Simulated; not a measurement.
# What PBE and CCSD(T) cost for HfS2

HfS2 has 3 atoms, and is taken here with a charge of +1 and with spin multiplicity 2. A run at the CCSD(T)/def2-TZVPP level (140 basis functions) needed 9.0 s, on 4 threads of an Arm Neoverse V2, building on an earlier run. Every run below took under ten seconds.

Neighbour distances: Hf–S 2.23 Å. Single points, computed with an electronic-structure code. Settings: unrestricted; core potential; started from an earlier run. Hardware for each run: 4 threads of an Arm Neoverse V2.

| Method | Basis | Energy (hartree) | Correlation energy (hartree) | Wall time | Notes |
| --- | --- | --- | --- | --- | --- |
| PBE-D4 | def2-TZVP (114 functions) | −843.87141 | – | 1.4 s | no search from other starts; also forces |
| revPBE-D4 | def2-TZVP (114 functions) | −844.10399 | – | 1.4 s | no search from other starts |
| r²SCAN-D4 | def2-TZVP (114 functions) | −844.14619 | – | 3.8 s | no search from other starts |
| B3LYP-D4 | def2-TZVP (114 functions) | −844.22719 | – | 1.9 s | no search from other starts |
| LC-ωPBE | def2-TZVP (114 functions) | −843.92251 | – | 3.1 s | no search from other starts |
| PBE0-D4 | def2-TZVP (114 functions) | −843.88557 | – | 2.9 s |  |
| PBE-QIDH | def2-TZVP (114 functions) | −843.60490 | – | 3.5 s | 10 frozen orbitals; no search from other starts |
| MP2 | def2-TZVP (114 functions) | −842.90193 | −0.57244 | 0.90 s | 10 frozen orbitals; no search from other starts |
| RPA@PBE | def2-TZVP (114 functions) | −843.19627 | −0.92547 | 2.3 s | 10 frozen orbitals; no search from other starts |
| CCSD(T) | def2-TZVPP (140 functions) | −843.00754 | −0.67594 | 9.0 s | 10 frozen orbitals; no search from other starts |

No ratio to PBE-D4/def2-TZVP is drawn for the higher levels, since the runs differ in settings. ⟨S²⟩ of the unrestricted determinant reaches 1.00, against 0.75 for a pure spin state.

The CCSD(T)/def2-TZVPP run was launched with `dft run in.yaml --threads 4 --pin off --events-out ev --progress --plain --max-ram 3916MiB`.

Times are wall-clock times, each measured once on a host shared with other jobs, which makes it rough. The times of the program are those of a development build of December 2026. Unless noted, its times include a search for a lower state from other starts. The results hold for the settings shown, and need not be converged.
